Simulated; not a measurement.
# What PBE and HSE06 cost for HfTe2

The system is a crystal of composition HfTe2. A run at the HSE06 level (3 atoms, 6×6×6 k mesh) finished in 6.7 min, on 4 threads of an Intel Xeon at 2.7 GHz. Every run below took under ten minutes.

Cell: 3 atoms, space group R3m, edges of 7.404 Å, angles of 30.5°, 30.97 Å³ per atom. Single points with forces and stress, run with an electronic-structure code. Settings: no spin polarisation.

| Method | Basis | k mesh | Gap (eV) | Pressure (GPa) | Largest force (eV/Å) | Wall time | Hardware | Notes |
| --- | --- | --- | --- | --- | --- | --- | --- | --- |
| PBE | PAW, 420 eV | 6×6×6 | none | 1.3 | 0.154 | 4.9 s | 4 threads, Arm Neoverse N1 |  |
| r²SCAN | PAW, 500 eV | 8×8×8 | none | 1.0 | 0.025 | 19 s | 4 threads, Intel Xeon at 2.7 GHz | also bands on a path and fields on a grid |
| HSE06 | PAW, 420 eV | 6×6×6 | 0.21 | 0.7 | 0.069 | 6.7 min | 4 threads, Intel Xeon at 2.7 GHz | also bands on a path |

No ratio to PBE is drawn for r²SCAN or HSE06, since the runs differ in hardware and settings. HSE06 gives a gap of 0.21 eV where PBE gives none.

Starting cell: 3 atoms, space group R3m, edges of 7.107 Å, angles of 31.6°, 29.09 Å³ per atom. Relaxations of cell and atoms, computed with an electronic-structure code. Settings: an 8×8×8 k mesh; no spin polarisation. Hardware for each run: 2 threads of an Arm Neoverse V1.

| Method | Basis | Relaxed volume (Å³/atom) | Gap (eV) | Wall time |
| --- | --- | --- | --- | --- |
| PBE-D4 | PAW, 420 eV | 29.39 | none | 55 s |
| r²SCAN+rVV10 | PAW, 500 eV | 30.97 | none | 3.8 min |

No ratio is drawn from the two times, since the runs differ in settings.

The HSE06 run was launched with `dft run input.yaml --threads 4 --pin off --max-ram 4608MiB --backend cpu --events-out ev --progress --plain --runs-dir out`.

Times are wall-clock times, each measured once on a host shared with other jobs, which makes it rough. The times of the program are those of a development build of December 2026. Gaps are read on the k mesh, which can miss the band edges. Results belong to these settings; their convergence is not shown here.
